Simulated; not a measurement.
# CHAlO at 11 levels of theory: results, times and hardware

CHAlO has 4 atoms, and is taken here as neutral and with spin multiplicity 5, which need not be its ground state. A run at the CCSD(T)/def2-QZVPP level (214 basis functions) needed 20 s, on 4 threads of an Arm Neoverse V2. Every run below took under a minute.

Neighbour distances: Al–O 1.65 Å, Al–C 1.94 Å, O–H 0.95 Å. Single points, computed with an electronic-structure code.

| Method | Basis | Energy (hartree) | Correlation energy (hartree) | Wall time | Hardware | Notes |
| --- | --- | --- | --- | --- | --- | --- |
| PBE | cc-pVDZ (51 functions) | −355.85476 | – | 1.1 s | 1 thread, Arm Neoverse V2 | unrestricted |
| r²SCAN | cc-pVDZ (51 functions) | −356.04966 | – | 2.6 s | 1 thread, Arm Neoverse V2 | unrestricted |
| HF | cc-pVDZ (51 functions) | −355.07147 | – | 0.42 s | 1 thread, Arm Neoverse V2 | unrestricted |
| B3LYP | cc-pVDZ (51 functions) | −356.13933 | – | 1.3 s | 1 thread, Arm Neoverse V2 | unrestricted |
| PBE0 | cc-pVDZ (51 functions) | −355.88352 | – | 1.4 s | 1 thread, Arm Neoverse V2 | unrestricted |
| ωB97M-V | cc-pVDZ (51 functions) | −356.07295 | – | 6.0 s | 1 thread, Arm Neoverse V2 | unrestricted |
| B2PLYP | cc-pVDZ (51 functions) | −355.89990 | – | 1.5 s | 1 thread, Arm Neoverse V2 | 7 frozen orbitals; unrestricted |
| RPA@PBE | cc-pVDZ (51 functions) | −355.54272 | −0.49631 | 1.6 s | 1 thread, Arm Neoverse V2 | 7 frozen orbitals; unrestricted |
| MRCISD+Q(6,8) | STO-3G (20 functions) | −350.63487 | – | 2.4 s | 1 thread, Arm Neoverse V2 | frozen core; restricted open-shell; density fitting |
| CCSD(T) | cc-pVDZ (51 functions) | −355.39670 | −0.32523 | 2.0 s | 1 thread, Arm Neoverse V2 | 7 frozen orbitals; unrestricted |
| CCSD(T) | def2-TZVPP (118 functions) | −355.54219 | −0.40923 | 2.6 s | 1 × NVIDIA H100 + 2 threads, AMD EPYC 7R13 (Zen 3) | 7 frozen orbitals; unrestricted |
| CCSD(T) | def2-QZVPP (214 functions) | −355.58323 | −0.43773 | 20 s | 4 threads, Arm Neoverse V2 | 7 frozen orbitals; unrestricted |
| CCSDT(Q) | cc-pVDZ (51 functions) | −355.39873 | −0.32725 | 50 s | 1 thread, Arm Neoverse V2 | 7 frozen orbitals; unrestricted |

No ratio to PBE/cc-pVDZ is drawn for the higher levels, because of different hardware or settings or searches for a lower state. CCSDT(Q)/cc-pVDZ lies 2.03 millihartree below CCSD(T)/cc-pVDZ.

The CCSD(T)/def2-QZVPP run was launched with `dft run in.yaml --threads 4 --pin off --events-out ev --progress --plain --max-ram 9574MiB`.

Each time is the wall time of a single run on a host shared with other jobs, which makes it rough. Other jobs may have used the GPU too. The times of the program are those of a development build of December 2026. Unless noted, its times include a search for a lower state from other starts. Results belong to these settings; their convergence is not shown here.
